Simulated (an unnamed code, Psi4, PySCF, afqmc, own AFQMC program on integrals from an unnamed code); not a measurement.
# How long does CCSDT(Q) take for SiH2O?

SiH2O has 4 atoms, and is taken here with a charge of +1 and with spin multiplicity 2. A run at the CCSDT(Q)/cc-pVTZ level (92 basis functions) needed 15 s in the unnamed code, on one NVIDIA H100 GPU and 2 threads of an AMD EPYC 7R13 (Zen 3).

Neighbour distances: Si–O 1.68 Å, Si–H 1.47 Å. Single points, run with the unnamed code. Settings: unrestricted.

| Method | Basis | Energy (hartree) | Correlation energy (hartree) | Wall time | Hardware | Notes |
| --- | --- | --- | --- | --- | --- | --- |
| PBE | cc-pVTZ (92 functions) | −365.32534 | – | 2.5 s | 1 × NVIDIA H100 + 2 threads, AMD EPYC 7R13 (Zen 3) |  |
| r²SCAN | cc-pVTZ (92 functions) | −365.49358 | – | 2.3 s | 1 × NVIDIA H100 + 2 threads, AMD EPYC 7R13 (Zen 3) | also forces |
| HF | cc-pVTZ (92 functions) | −364.66247 | – | 2.9 s | 1 thread, AMD EPYC 7R13 (Zen 3) |  |
| B3LYP | cc-pVTZ (92 functions) | −365.58020 | – | 2.7 s | 1 × NVIDIA H100 + 2 threads, AMD EPYC 7R13 (Zen 3) |  |
| HSE06 | cc-pVTZ (92 functions) | −365.34096 | – | 2.7 s | 1 × NVIDIA H100 + 2 threads, AMD EPYC 7R13 (Zen 3) |  |
| ωB97M-V | cc-pVTZ (92 functions) | −365.51203 | – | 3.1 s | 1 × NVIDIA H100 + 2 threads, AMD EPYC 7R13 (Zen 3) | also forces |
| B2PLYP | cc-pVTZ (92 functions) | −365.39055 | – | 2.1 s | 1 × NVIDIA H100 + 2 threads, AMD EPYC 7R13 (Zen 3) | 6 frozen orbitals |
| RPA@PBE | cc-pVTZ (92 functions) | −365.15092 | −0.53341 | 5.5 s | 1 × NVIDIA H100 + 2 threads, AMD EPYC 7R13 (Zen 3) | 6 frozen orbitals |
| CCSD(T) | cc-pVTZ (92 functions) | −364.98390 | −0.32143 | 8.0 s | 1 × NVIDIA H100 + 2 threads, AMD EPYC 7R13 (Zen 3) | 6 frozen orbitals; also forces |
| CCSD(T) | def2-QZVPP (187 functions) | −365.01903 | −0.34218 | 2.9 min | 1 thread, Intel Xeon 6975P-C (Granite Rapids) | 6 frozen orbitals |
| CCSDT(Q) | cc-pVTZ (92 functions) | −364.98572 | −0.32325 | 15 s | 1 × NVIDIA H100 + 2 threads, AMD EPYC 7R13 (Zen 3) | 6 frozen orbitals |

No ratio to PBE/cc-pVTZ is drawn for the higher levels, because of different hardware or settings or searches for a lower state. CCSDT(Q)/cc-pVTZ lies 1.82 millihartree below CCSD(T)/cc-pVTZ.

Another geometry was used too. Neighbour distances: Si–O 1.52 Å, Si–H 1.49 Å. Single points, computed with Psi4 1.11. Settings: def2-TZVPP (101 functions); unrestricted.

| Method | Energy (hartree) | Correlation energy (hartree) | Notes |
| --- | --- | --- | --- |
| PBE | −365.32264 | – | also forces |
| r²SCAN | −365.48868 | – | also forces |
| HF | −364.65675 | – | also forces |
| ωB97M-V | −365.50562 | – |  |
| DSD-PBEP86 | −365.15401 | – | 6 frozen orbitals; density fitting for correlation |
| MP2 | −364.93397 | −0.27722 | 6 frozen orbitals |
| MP3 | −364.95674 | −0.29999 | 6 frozen orbitals |
| CCSD(T) | −364.97438 | −0.31763 | 6 frozen orbitals |

MP2 gives 87 % of the correlation energy of CCSD(T).

Neighbour distances: Si–O 1.68 Å, Si–H 1.47 Å. Single point, computed with afqmc (an in-house AFQMC program). Settings: cc-pVDZ (42 functions); unrestricted; 11 correlated electrons; integrals made beforehand. AFQMC/HF (phaseless, with the HF trial state; statistical error 2.63 millihartree) result: energy −364.87313 hartree.

Neighbour distances: Si–O 1.52 Å, Si–H 1.49 Å. Single points, computed with PySCF 2.14.0. Settings: STO-3G (16 functions); unrestricted. Hardware for each run: 1 thread of an Arm Neoverse V2.

| Method | Energy (hartree) | Correlation energy (hartree) | Notes |
| --- | --- | --- | --- |
| PBE | −360.93518 | – |  |
| r²SCAN | −361.13080 | – |  |
| B3LYP | −361.17450 | – |  |
| B2PLYP | −360.94901 | – | 6 frozen orbitals |
| MP2 | −360.39932 | −0.06396 | 6 frozen orbitals |
| CISD | −360.42172 | −0.08637 | 6 frozen orbitals |
| CCSD(T) | −360.43019 | −0.09484 | 6 frozen orbitals |
| CCSDT | −360.43149 | −0.09613 | 6 frozen orbitals |

CCSDT lies 1.30 millihartree below CCSD(T).

The CCSDT(Q)/cc-pVTZ run was launched with `dft run in.yaml --threads 2 --pin off --events-out ev --progress --plain --max-ram 16896MiB --backend cuda --devices 0, --max-vram 18GiB`.

Times are wall-clock times, each measured once on a host shared with other jobs, which makes it rough. Other jobs may have used the GPU too. The times of the unnamed code are those of a development build of December 2026. Unless noted, its times include a search for a lower state from other starts. Results belong to these settings; their convergence is not shown here.
